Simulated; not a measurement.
# The cost of calculations on BeTe3

The system is a crystal of composition BeTe3. A run at the r²SCAN level (8 atoms, 8×8×2 k mesh) finished in 33 s, on 1 thread of an Intel Xeon 6975P-C (Granite Rapids). Every run below took under five minutes.

Cell: 8 atoms, space group P-4m2, edges of 3.855, 3.855 and 16.386 Å, angles of 90°, 30.44 Å³ per atom. Single points with forces and stress, run with an electronic-structure code. Settings: an 8×8×2 k mesh; no spin polarisation. Each one ran with 1 thread of an Intel Xeon 6975P-C (Granite Rapids).

| Method | Basis | Gap (eV) | Pressure (GPa) | Largest force (eV/Å) | Wall time | Notes |
| --- | --- | --- | --- | --- | --- | --- |
| PBE | PAW, 420 eV | none | 0.0 | 0.010 | 2.6 min | also bands on a path, DOS, Bader charges, populations and fields on a grid |
| r²SCAN | PAW, 500 eV | none | −0.4 | 0.175 | 33 s |  |

No cost ratio is given, since the runs differ in settings.

The r²SCAN run was launched with `dft run input.yaml --threads 1 --pin off --max-ram 2560MiB --backend cpu --events-out ev --progress --plain --runs-dir out`.

Each time is the wall time of a single run on a shared host, where other jobs can slow it. The times of the program are those of a development build of December 2026. Results belong to these settings; their convergence is not shown here.
